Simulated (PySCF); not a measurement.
# What BLYP and ωB97X cost for EuN2

EuN2 has 3 atoms, and is taken here with a charge of +3 and with spin multiplicity 1. A run at the ωB97X level (61 basis functions) took 1.4 s in PySCF, on 2 threads of an Arm Neoverse V2, building on an earlier run.

Neighbour distances: Eu–N 2.42 Å, N–N 1.11 Å. Single points with forces, computed with PySCF 2.14.0. Settings: Eu lcecp-1-SVP with ECP52, N def2-SVP (61 functions); density fitting; 6 f electrons in the core, outside the multiplicity; started from an earlier run. Each one ran with 2 threads of an Arm Neoverse V2.

| Method | Energy (hartree) | HOMO–LUMO gap (eV) | Wall time |
| --- | --- | --- | --- |
| BLYP | −143.30725 | 3.69 | 1.3 s |
| r²SCAN | −143.30003 | 4.86 | 1.6 s |
| HF | −142.43763 | 15.14 | 0.60 s |
| ωB97X | −143.32824 | 11.74 | 1.4 s |

No ratio to BLYP is drawn for r²SCAN or ωB97X, because of a start from an earlier run.

The ωB97X run was launched with `OMP_NUM_THREADS=2 python run.py`.

Times are wall-clock times, each measured once on a host shared with other jobs, which makes it rough. The results hold for the settings shown, and need not be converged.
